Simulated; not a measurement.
C2HF: results and run times by method

C2HF (SMILES [C]=CF) has 4 atoms, and is taken here as neutral and with spin multiplicity 3, which need not be its ground state. A run at the CCSD(T)/def2-TZVPP level (107 basis functions) needed 88 s, on 1 thread of an AMD EPYC (Zen 3). Every run below took under five minutes.

Neighbour distances: C–F 1.35 Å, C–C 1.38 Å, C–H 1.11 Å. Single points, computed with an electronic-structure code. Settings: unrestricted. Each one ran with 1 thread of an AMD EPYC (Zen 3).

Method   Basis                       Energy (hartree)  Correlation energy (hartree)  Dipole (D)  Wall time  Notes
PBE0     def2-TZVPD (123 functions)  −176.30751        –                             2.12        19 s       also forces
CCSD(T)  def2-TZVPP (107 functions)  −176.17285        −0.52468                      –           88 s       3 frozen orbitals

No cost ratio is given, since the runs differ in settings. ⟨S²⟩ of the unrestricted determinant reaches 2.47, against 2.00 for a pure spin state. The T1 diagnostic reaches 0.061, so coupled cluster is less dependable here than usual.

Another geometry was used too. Neighbour distances: C–F 1.37 Å, C–C 1.28 Å, C–H 1.09 Å. Single point, run with an electronic-structure code. Settings: def2-SVP (47 functions); unrestricted; no search from other starts. r²SCAN-D4 took 1.9 s on 1 thread of an Arm Neoverse V2. Result: energy −176.20388 hartree.

The CCSD(T)/def2-TZVPP run was launched with:
    dft run input.yaml --threads 1 --pin off --max-ram 2610MiB --events-out events.jsonl --progress --plain --runs-dir runs

Each time is the wall time of a single run on a host shared with other jobs, which makes it rough. The times of the program are those of a development build of December 2026. Unless noted, its times include a search for a lower state from other starts. The results hold for the settings shown, and need not be converged.
